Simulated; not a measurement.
# Timings for C2H2I: PBE0, CCSD(T) and more

C2H2I has 5 atoms, and is taken here with a charge of −1 and with spin multiplicity 3, which need not be its ground state. A run at the CCSD(T)/def2-SVPD level (91 basis functions) needed 47 s, on 1 thread of an Arm Neoverse V1.

Neighbour distances: C–I 2.23 Å, C–H 1.12 Å. Single points, computed with an electronic-structure code. Settings: unrestricted; core potential. Each run used 1 thread of an Arm Neoverse V1.
- PBE0 (def2-TZVPD, 151 functions; also forces): 9.9 s; energy −374.82893 hartree
- MP2 (def2-TZVPPD, 167 functions; 6 frozen orbitals): 11 s; energy −374.14761 hartree, correlation energy −0.79097 hartree
- CCSD(T) (def2-SVPD, 91 functions; 6 frozen orbitals): 47 s; energy −373.68220 hartree, correlation energy −0.42869 hartree

No ratio to PBE0/def2-TZVPD is drawn for MP2/def2-TZVPPD or CCSD(T)/def2-SVPD, since the runs differ in settings.

The CCSD(T)/def2-SVPD run was launched with `dft run input.yaml --threads 1 --pin off --max-ram 2610MiB --events-out events.jsonl --progress --plain --runs-dir runs`.

Times are wall-clock times, each measured once on a shared host, where other jobs can slow it. The program was a development build of December 2026, and later builds may differ in speed. Unless noted, its times include a search for a lower state from other starts. The results hold for the settings shown, and need not be converged.
